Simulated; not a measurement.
MgSi15C16H: results and run times by method

The system is a supercell of composition MgSi15C16H with a charge of −1 per cell. A run at the HSE06 level (33 atoms, 1×1×1 shifted k mesh) took 11 s, on 8 threads of an Arm Neoverse V2, building on an earlier run. Every run below took under a minute.

Cell: 33 atoms, edges of 6.188, 6.188 and 10.129 Å, angles of 90°, 90° and 120°, 10.18 Å³ per atom. Single points with forces, run with an electronic-structure code. Settings: a 1×1×1 shifted k mesh; no spin polarisation. Each one ran with 8 threads of an Arm Neoverse V2.

Method  Basis                         Gap (eV)  Largest force (eV/Å)  Wall time  Notes
LDA     PAW (an earlier set), 420 eV  3.19      0.192                 1.6 s
PBE     PAW (an earlier set), 550 eV  3.26      0.019                 2.0 s
r²SCAN  PAW (an earlier set), 500 eV  3.68      0.416                 2.8 s
HSE06   PAW (an earlier set), 420 eV  –         0.227                 11 s       started from an earlier run; also populations and analysis of states

No ratio to PBE is drawn for r²SCAN or HSE06, since the runs differ in settings. At one k point in this cell, the results of HSE06 may be off.

The HSE06 run was launched with:
    dft run input.yaml --threads 8 --pin off --max-ram 19783MiB --backend cpu --events-out ev --progress --plain --runs-dir out

Each time is the wall time of a single run on a host shared with other jobs, which makes it rough. The program was a development build of December 2026, and later builds may differ in speed. Gaps lie between the cell's highest filled and lowest empty level on the k mesh. The 1×1×1 mesh is coarse, and a denser one would cost more. The results hold for the settings shown, and need not be converged.
